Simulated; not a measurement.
# What r²SCAN and CCSD(T) cost for CH4ClLiSi

CH4ClLiSi has 8 atoms, and is taken here as neutral and with spin multiplicity 1. A run at the CCSD(T)/def2-TZVP level (143 basis functions) finished in 12 s, on 1 thread of an Intel Xeon 6975P-C (Granite Rapids).

Neighbour distances include: Si–Cl 2.33 Å, Si–C 1.90 Å, Li–Cl 2.21 Å, Li–Si 2.41 Å. Single points, computed with an electronic-structure code. Each one ran with 1 thread of an Intel Xeon 6975P-C (Granite Rapids).

| Method | Basis | Energy (hartree) | Correlation energy (hartree) | HOMO–LUMO gap (eV) | Dipole (D) | Wall time | Notes |
| --- | --- | --- | --- | --- | --- | --- | --- |
| PBE0 | def2-TZVPD (179 functions) | −797.47868 | – | 4.49 | 4.46 | 5.1 s | also forces |
| CCSD(T) | def2-TZVP (143 functions) | −796.76121 | −0.59117 | – | – | 12 s | 11 frozen orbitals |

No ratio is drawn from the two times, since the runs differ in settings.

Another geometry was used too. Neighbour distances include: Si–Cl 2.52 Å, Si–C 1.92 Å, Li–Cl 2.16 Å, Li–Si 2.47 Å. Single point, run with an electronic-structure code. Settings: def2-SVP (79 functions); no search from other starts. r²SCAN-D4 took 1.3 s on 1 thread of an Intel Xeon 6975P-C (Granite Rapids). Result: energy −797.42308 hartree.

The CCSD(T)/def2-TZVP run was launched with `dft run input.yaml --threads 1 --pin off --max-ram 2610MiB --events-out events.jsonl --progress --plain --runs-dir runs`.

Each time is the wall time of a single run on a shared host, where other jobs can slow it. The program was a development build of December 2026, and later builds may differ in speed. Unless noted, its times include a search for a lower state from other starts. The results hold for the settings shown, and need not be converged.
